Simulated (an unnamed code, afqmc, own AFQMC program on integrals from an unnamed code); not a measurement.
# What PBE and CCSDTQ cost for AlGeH2

AlGeH2 has 4 atoms, and is taken here as neutral and with spin multiplicity 4, which need not be its ground state. A run at the CCSDTQ/STO-3G level (29 basis functions) needed 21 s in the unnamed code, on 1 thread of an Arm Neoverse V1.

Neighbour distances: Al–Ge 2.59 Å, Ge–H 1.72 Å, Al–H 1.62 to 1.82 Å. Single points, computed with the unnamed code. Hardware for each run: 1 thread of an Arm Neoverse V1.

| Method | Basis | Energy (hartree) | Correlation energy (hartree) | Wall time | Notes |
| --- | --- | --- | --- | --- | --- |
| BLYP | cc-pVDZ (55 functions) | −2320.54568 | – | 1.9 s | unrestricted |
| PBE | cc-pVDZ (55 functions) | −2320.03655 | – | 1.9 s | unrestricted |
| B97M-V | cc-pVDZ (55 functions) | −2320.03478 | – | 8.5 s | unrestricted |
| r²SCAN | cc-pVDZ (55 functions) | −2320.45195 | – | 4.6 s | unrestricted |
| HF | cc-pVDZ (55 functions) | −2318.32580 | – | 1.4 s | unrestricted |
| B3LYP | cc-pVDZ (55 functions) | −2320.55608 | – | 2.6 s | unrestricted |
| PBE0 | cc-pVDZ (55 functions) | −2320.11242 | – | 2.6 s | unrestricted |
| ωB97M-V | cc-pVDZ (55 functions) | −2320.34236 | – | 13 s | unrestricted |
| B2PLYP | cc-pVDZ (55 functions) | −2319.94179 | – | 2.6 s | 19 frozen orbitals; unrestricted |
| MP2 | cc-pVDZ (55 functions) | −2318.44186 | −0.11605 | 0.87 s | 19 frozen orbitals; unrestricted |
| RPA@PBE | cc-pVDZ (55 functions) | −2318.56527 | −0.26974 | 2.4 s | 19 frozen orbitals; unrestricted |
| CCSD(T) | cc-pVDZ (55 functions) | −2318.48068 | −0.15488 | 2.9 s | 19 frozen orbitals; unrestricted |
| CCSDT(Q) | cc-pVDZ (55 functions) | −2318.48237 | −0.15656 | 15 s | 19 frozen orbitals; unrestricted |
| CCSDTQ | STO-3G (29 functions) | −2291.78740 | −0.06930 | 21 s | 19 frozen orbitals; restricted open-shell |

No ratio to PBE/cc-pVDZ is drawn for the higher levels, because of different settings or searches for a lower state. CCSDT(Q)/cc-pVDZ lies 1.69 millihartree below CCSD(T)/cc-pVDZ.

The geometry is the same as above. Single point, computed with afqmc (an in-house AFQMC program). Settings: cc-pVDZ (55 functions); unrestricted; 9 correlated electrons; integrals made beforehand. AFQMC/HF (phaseless, with the HF trial state; statistical error 1.50 millihartree) result: energy −2318.47890 hartree.

The CCSDTQ/STO-3G run was launched with `dft run in.yaml --threads 1 --pin off --events-out ev --progress --plain --max-ram 2393MiB`.

Each time is the wall time of a single run on a host shared with other jobs, which makes it rough. The times of the unnamed code are those of a development build of December 2026. Unless noted, its times include a search for a lower state from other starts. Results belong to these settings; their convergence is not shown here.
